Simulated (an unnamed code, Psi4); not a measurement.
# C2H7OSi at 3 levels of theory: results, times and hardware

C2H7OSi (SMILES CC[SiH2][O]) has 11 atoms, and is taken here as neutral and with spin multiplicity 2.

Neighbour distances include: Si–O 1.52 Å, Si–C 2.07 Å, C–C 1.49 Å, Si–H 1.47 Å. Single points, computed with the unnamed code. Settings: unrestricted. Each one ran with 2 threads of an Arm Neoverse V1.

| Method | Basis | Energy (hartree) | Wall time | Notes |
| --- | --- | --- | --- | --- |
| r²SCAN-D4 | def2-SVP (95 functions) | −444.75693 | 3.0 s | no search from other starts |
| HF | STO-3G (31 functions) | −438.27405 | 0.38 s |  |

No ratio is drawn from the two times, since the runs differ in settings.

Another geometry was used too. Neighbour distances include: Si–O 1.65 Å, Si–C 1.87 Å, C–C 1.53 Å, Si–H 1.48 to 1.49 Å. Single point, run with Psi4 1.11. Settings: def2-SVP (95 functions); unrestricted; density fitting. PBE0-D4 result: energy −444.58779 hartree, dipole 1.94 D.

The PBE0-D4/def2-SVP run was launched with `python run.py`.

Each time is the wall time of a single run on a shared host, where other jobs can slow it. The times of the unnamed code are those of a development build of December 2026. Unless noted, its times include a search for a lower state from other starts. Results belong to these settings; their convergence is not shown here.
